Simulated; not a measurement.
# GaSiPHF: results and run times by method

GaSiPHF (SMILES F[Si]1=[P][GaH]1) has 5 atoms, and is taken here as neutral and with spin multiplicity 1. A run at the CCSD(T)/def2-TZVP level (159 basis functions) needed 25 s, on 2 threads of an Intel Xeon Platinum 8259CL (Cascade Lake).

Neighbour distances include: Ga–P 2.33 Å, Ga–Si 2.31 Å, Si–P 2.13 Å, Si–F 1.62 Å. Single points, computed with an electronic-structure code. Hardware for each run: 2 threads of an Intel Xeon Platinum 8259CL (Cascade Lake).

| Method | Basis | Energy (hartree) | Correlation energy (hartree) | HOMO–LUMO gap (eV) | Dipole (D) | Wall time | Notes |
| --- | --- | --- | --- | --- | --- | --- | --- |
| PBE0 | def2-TZVPD (189 functions) | −2655.64765 | – | 4.19 | 2.44 | 8.4 s | also forces |
| CCSD(T) | def2-TZVP (159 functions) | −2653.79263 | −0.76628 | – | – | 25 s | 20 frozen orbitals |

No ratio is drawn from the two times, since the runs differ in settings.

The CCSD(T)/def2-TZVP run was launched with `dft run input.yaml --threads 2 --pin off --max-ram 4350MiB --events-out events.jsonl --progress --plain --runs-dir runs`.

Times are wall-clock times, each measured once on a shared host, where other jobs can slow it. The program was a development build of December 2026, and later builds may differ in speed. Unless noted, its times include a search for a lower state from other starts. Results belong to these settings; their convergence is not shown here.
